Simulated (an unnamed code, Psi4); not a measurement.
# Timings for GeSiH5O: r²SCAN, PBE0 and more

GeSiH5O (SMILES [OH][GeH][SiH3]) has 8 atoms, and is taken here as neutral and with spin multiplicity 2.

Neighbour distances include: Ge–Si 2.45 Å, Ge–O 1.80 Å, Ge–H 1.65 Å, Si–H 1.46 to 1.47 Å. Single points, run with the unnamed code. Settings: unrestricted. Each run used 2 threads of an Intel Xeon Platinum 8259CL (Cascade Lake).
- r²SCAN-D4 (def2-SVP, 89 functions; no search from other starts): 2.4 s; energy −2444.20978 hartree
- HF (STO-3G, 37 functions): 0.36 s; energy −2414.05954 hartree

No cost ratio is given, since the runs differ in settings.

Another geometry was used too. Neighbour distances include: Ge–Si 2.39 Å, Ge–O 1.79 Å, Ge–H 1.55 Å, Si–H 1.49 Å. Single point, computed with Psi4 1.11. Settings: def2-SVP (89 functions); unrestricted; density fitting; PBE0-D4. Result: energy −2443.81849 hartree, dipole 1.43 D.

The PBE0-D4/def2-SVP run was launched with `python geh5osi.py`.

Each time is the wall time of a single run on a shared host, where other jobs can slow it. The unnamed code was a development build of December 2026, and later builds may differ in speed. Unless noted, its times include a search for a lower state from other starts. Results belong to these settings; their convergence is not shown here.
